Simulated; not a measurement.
# What revPBE and B2GP-PLYP cost for C2H5BrSi

C2H5BrSi has 9 atoms, and is taken here with a charge of −1 and with spin multiplicity 2. A run at the B2GP-PLYP/def2-SVPD level (145 basis functions) finished in 7.0 s, on 4 threads of an Intel Xeon 6975P-C (Granite Rapids). Every run below took under ten seconds.

Neighbour distances: Si–Br 2.26 Å, Si–C 1.89 Å, C–C 1.52 Å, C–H 1.09 to 1.10 Å. Single points with forces, run with an electronic-structure code. Settings: unrestricted. Each run used 4 threads of an Intel Xeon 6975P-C (Granite Rapids).
- revPBE (def2-mTZVPP, 126 functions): 1.0 s; energy −2942.61684 hartree
- B2GP-PLYP (def2-SVPD, 145 functions; 16 frozen orbitals; no search from other starts): 7.0 s; energy −2941.62581 hartree

No cost ratio is given, since the runs differ in settings.

The B2GP-PLYP/def2-SVPD run was launched with `dft run in.yaml --threads 4 --pin off --events-out ev --progress --plain --max-ram 10444MiB`.

Times are wall-clock times, each measured once on a shared host, where other jobs can slow it. The program was a development build of December 2026, and later builds may differ in speed. Unless noted, its times include a search for a lower state from other starts. Results belong to these settings; their convergence is not shown here.
